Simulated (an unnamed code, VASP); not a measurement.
# What HSE06 cost for Sn16O15

The system is a supercell of composition Sn16O15 with a charge of +2 per cell. A run at the HSE06 level (31 atoms, 1×1×1 shifted k mesh) needed 52 s in the unnamed code, on 8 threads of an Arm Neoverse V2.

Cell: 31 atoms, edges of 7.537, 7.537 and 9.329 Å, angles of 90°, 17.10 Å³ per atom. Single points with forces, computed with the unnamed code. Settings: a 1×1×1 shifted k mesh; no spin polarisation. Each run used 8 threads of an Arm Neoverse V2.
- LDA (plane waves to 420 eV with PAW (an earlier set)): 2.8 s; gap 0.73 eV, largest force 0.674 eV/Å
- PBEsol (plane waves to 420 eV with PAW (an earlier set)): 2.9 s; gap 0.68 eV, largest force 0.293 eV/Å
- r²SCAN (plane waves to 500 eV with PAW (an earlier set)): 6.3 s; gap 0.85 eV, largest force 0.606 eV/Å
- HSE06 (plane waves to 420 eV with PAW (an earlier set)): 52 s; gap 1.20 eV, largest force 0.763 eV/Å

With matching settings and hardware, HSE06 took about 19 times as long as LDA. No ratio to LDA is drawn for r²SCAN, since the runs differ in settings. The gap is 0.47 eV wider with HSE06 than with LDA. At one k point in this cell, the results of HSE06 may be off.

Cell: 31 atoms, edges of 7.537, 7.537 and 9.329 Å, angles of 90°, 17.10 Å³ per atom. Its atoms' positions may differ from those above. Single points with forces and stress, computed with VASP 6.6.1. Settings: plane waves to 520 eV with PAW (O, Sn_d); a 1×1×1 k mesh; no spin polarisation.
- PBE: largest force 0.093 eV/Å
- PBE0 (PRECFOCK = Fast): largest force 0.492 eV/Å

The HSE06 run was launched with `dft run input.yaml --threads 8 --pin off --max-ram 18841MiB --backend cpu --events-out ev --progress --plain --runs-dir out`.

Each time is the wall time of a single run on a shared host, where other jobs can slow it. The unnamed code was a development build of December 2026, and later builds may differ in speed. Gaps lie between the cell's highest filled and lowest empty level on the k mesh. The 1×1×1 mesh is coarse, and a denser one would cost more. Results belong to these settings; their convergence is not shown here.
